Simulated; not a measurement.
What PBE and HSE06 cost for Mo31S63

The system is a supercell of composition Mo31S63 with a charge of −2 per cell. A run at the HSE06 level (94 atoms, 1×1×1 shifted k mesh) needed 70 s, on one NVIDIA H100 GPU and 4 threads of an AMD EPYC 7R13 (Zen 3), building on an earlier run. Every run below took under five minutes.

Cell: 94 atoms, edges of 12.489, 12.489 and 12.083 Å, angles of 90°, 90° and 120°, 17.36 Å³ per atom. Single points with forces, run with an electronic-structure code. Settings: no spin polarisation. Each one ran with one NVIDIA H100 GPU and 4 threads of an AMD EPYC 7R13 (Zen 3).

Method  Basis                         k mesh         Gap (eV)  Largest force (eV/Å)  Wall time  Notes
PBE     PAW (an earlier set), 420 eV  2×2×2 shifted  0.09      0.130                 16 s       started from an earlier run; also populations and analysis of states
r²SCAN  PAW (an earlier set), 500 eV  1×1×1 shifted  0.18      0.291                 6.2 s
HSE06   PAW (an earlier set), 420 eV  1×1×1 shifted  0.48      0.653                 70 s       started from an earlier run; also populations and analysis of states

No ratio to PBE is drawn for r²SCAN or HSE06, since the runs differ in settings.

Times are wall-clock times, each measured once on a shared host, where other jobs can slow it. Other jobs may have used the GPU too. The program was a development build of December 2026, and later builds may differ in speed. Gaps lie between the cell's highest filled and lowest empty level on the k mesh. Results belong to these settings; their convergence is not shown here.
